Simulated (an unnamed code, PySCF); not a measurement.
C3H5NO: results and run times by method

C3H5NO (SMILES CC=NC=O) has 10 atoms, and is taken here as neutral and with spin multiplicity 1. A run at the CCSD(T)/def2-SVP level (95 basis functions) needed 6.9 s in the unnamed code, on 2 threads of an Intel Xeon.

Neighbour distances: C–O 1.21 Å, C–N 1.28 to 1.39 Å, C–C 1.49 Å, C–H 1.10 to 1.12 Å. Single points, computed with the unnamed code. Each run used 2 threads of an Intel Xeon.

Method   Basis                       Energy (hartree)  Correlation energy (hartree)  Wall time  Notes
MP2      def2-TZVPP (225 functions)  −246.81806        −0.91371                      5.4 s      5 frozen orbitals
CCSD(T)  def2-SVP (95 functions)     −246.42493        −0.80671                      6.9 s      5 frozen orbitals

No ratio is drawn from the two times, since the runs differ in settings.

Another geometry was used too. Neighbour distances: C–O 1.20 Å, C–N 1.25 to 1.34 Å, C–C 1.48 Å, C–H 1.09 to 1.11 Å. NMR calculation, computed with PySCF 2.14.0 (with in-house routines). Settings: 6-31++G** (120 functions); density fitting; ωB97X-D. Result: mean C shielding 89.1 ppm, mean H shielding 27.26 ppm, HOMO–LUMO gap 10.13 eV.

Another geometry was used too. Neighbour distances: C–O 1.20 Å, C–N 1.25 to 1.34 Å, C–C 1.49 Å, C–H 1.09 to 1.11 Å. Single point, run with the unnamed code. Settings: def2-SVP (95 functions); no search from other starts. r²SCAN-D4 took 1.2 s on 2 threads of an Intel Xeon. Result: energy −246.95000 hartree.

The CCSD(T)/def2-SVP run was launched with:
    dft run input.yaml --threads 2 --pin off --max-ram 4350MiB --events-out events.jsonl --progress --plain --runs-dir runs

Times are wall-clock times, each measured once on a host shared with other jobs, which makes it rough. The unnamed code was a development build of December 2026, and later builds may differ in speed. Unless noted, its times include a search for a lower state from other starts. Results belong to these settings; their convergence is not shown here.
